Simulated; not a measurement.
# What PBE and HSE06 cost for Zn16Se17

The system is a supercell of composition Zn16Se17 with a charge of −1 per cell. A run at the HSE06 level (33 atoms, 1×1×1 shifted k mesh) took 6.7 min, on 8 threads of an Arm Neoverse V2, building on an earlier run.

Cell: 33 atoms, edges of 9.812 Å, angles of 109.5°, 22.04 Å³ per atom. Single points with forces, computed with an electronic-structure code. Settings: a 1×1×1 shifted k mesh; spin-polarised; total moment held. Each one ran with 8 threads of an Arm Neoverse V2.
- PBE (plane waves to 550 eV with PAW (an earlier set)): 27 s; gap 0.34 eV, largest force 0.040 eV/Å, net moment 1.00 μB
- r²SCAN (plane waves to 500 eV with PAW (an earlier set)): 34 s; gap 0.64 eV, largest force 0.204 eV/Å, net moment 1.00 μB
- HSE06 (plane waves to 420 eV with PAW (an earlier set); started from an earlier run; also populations, field gradients and analysis of states): 6.7 min; largest force 0.098 eV/Å

No ratio to PBE is drawn for r²SCAN or HSE06, since the runs differ in settings. At one k point in this cell, the results of HSE06 may be off.

The HSE06 run was launched with `dft run input.yaml --threads 8 --pin off --max-ram 19783MiB --backend cpu --events-out ev --progress --plain --runs-dir out`.

Times are wall-clock times, each measured once on a host shared with other jobs, which makes it rough. The times of the program are those of a development build of December 2026. With spin, its times can include a search for a lower state. Gaps lie between the cell's highest filled and lowest empty level on the k mesh. The 1×1×1 mesh is coarse, and a denser one would cost more. The results hold for the settings shown, and need not be converged.
